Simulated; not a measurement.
# Timings for SrIn2Ga2: PBEsol and r²SCAN

The system is a crystal of composition SrIn2Ga2. A relaxation of cell and atoms at the r²SCAN level (5 atoms, 12×12×12 k mesh) took 10 min, on 1 thread of an Arm Neoverse V1.

Starting cell: 5 atoms, space group I4/mmm, edges of 6.640 Å, angles of 140°, 140° and 57.8°, 23.93 Å³ per atom. Relaxation of cell and atoms, computed with an electronic-structure code. Further output: fields on a grid. Settings: plane waves to 500 eV with PAW; a 12×12×12 k mesh; no spin polarisation. r²SCAN took 10 min on 1 thread of an Arm Neoverse V1. Result: relaxed volume 24.68 Å³/atom, no gap.

Starting cell: 5 atoms, space group I4/mmm, edges of 6.636 Å, angles of 140.7°, 140.7° and 56.7°, 23.23 Å³ per atom. Relaxation of cell and atoms, run with an electronic-structure code. Settings: plane waves to 420 eV with PAW; a 12×12×12 k mesh; no spin polarisation. PBEsol took 8.7 min on 1 thread of an AMD EPYC 7571. Result: relaxed volume 24.16 Å³/atom, no gap.

The r²SCAN run was launched with `dft run input.yaml --threads 1 --pin off --max-ram 2560MiB --backend cpu --events-out ev --progress --plain --runs-dir out`.

Each time is the wall time of a single run on a host shared with other jobs, which makes it rough. The program was a development build of December 2026, and later builds may differ in speed. The results hold for the settings shown, and need not be converged.
